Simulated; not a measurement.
GeSi2H6 at 2 levels of theory: results, times and hardware

GeSi2H6 (SMILES [SiH][SiH2][GeH3]) has 9 atoms, and is taken here as neutral and with spin multiplicity 1. A run at the r²SCAN-D4/def2-SVP level (98 basis functions) took 1.5 s, on 2 threads of an Intel Xeon at 2.7 GHz. Every run below took under ten seconds.

Neighbour distances: Ge–Si 2.34 Å, Si–Si 2.30 Å, Ge–H 1.50 to 1.51 Å, Si–H 1.47 to 1.50 Å. Single points, run with an electronic-structure code. Each run used 2 threads of an Intel Xeon at 2.7 GHz.

Method     Basis                    Energy (hartree)  Wall time  Notes
r²SCAN-D4  def2-SVP (98 functions)  −2658.99617       1.5 s      no search from other starts
HF         STO-3G (42 functions)    −2626.40485       0.33 s

No ratio is drawn from the two times, since the runs differ in settings.

The r²SCAN-D4/def2-SVP run was launched with:
    dft run input.yaml --threads 2 --pin off --max-ram 4350MiB --events-out events.jsonl --progress --plain --runs-dir runs

Times are wall-clock times, each measured once on a shared host, where other jobs can slow it. The program was a development build of December 2026, and later builds may differ in speed. Unless noted, its times include a search for a lower state from other starts. Results belong to these settings; their convergence is not shown here.
